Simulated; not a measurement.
# The cost of calculations on C3HF5

C3HF5 has 9 atoms, and is taken here with a charge of −1 and with spin multiplicity 2. A run at the MP2/def2-TZVPP level (262 basis functions) finished in 26 s, on 8 threads of an Arm Neoverse V1. Every run below took under a minute.

Neighbour distances: C–F 1.32 to 1.33 Å, C–C 1.32 to 1.50 Å, C–H 1.08 Å. Single point with forces, computed with an electronic-structure code. Settings: STO-3G (41 functions); unrestricted. PBE-QIDH (8 frozen orbitals) took 1.4 s on 8 threads of an Arm Neoverse V1. Result: energy −604.18927 hartree.

Another geometry was used too. Neighbour distances: C–F 1.26 to 1.40 Å, C–C 1.34 to 1.67 Å, C–H 1.05 Å. The geometry need not be a minimum. Single point with forces, run with an electronic-structure code. Settings: def2-TZVPP (262 functions); unrestricted. MP2 (no frozen orbitals) took 26 s on 8 threads of an Arm Neoverse V1. Result: energy −613.32286 hartree, correlation energy −1.86430 hartree.

The MP2/def2-TZVPP run was launched with `dft run in.yaml --threads 8 --pin off --events-out ev --progress --plain --max-ram 18278MiB`.

Each time is the wall time of a single run on a shared host, where other jobs can slow it. The program was a development build of December 2026, and later builds may differ in speed. Unless noted, its times include a search for a lower state from other starts. The results hold for the settings shown, and need not be converged.
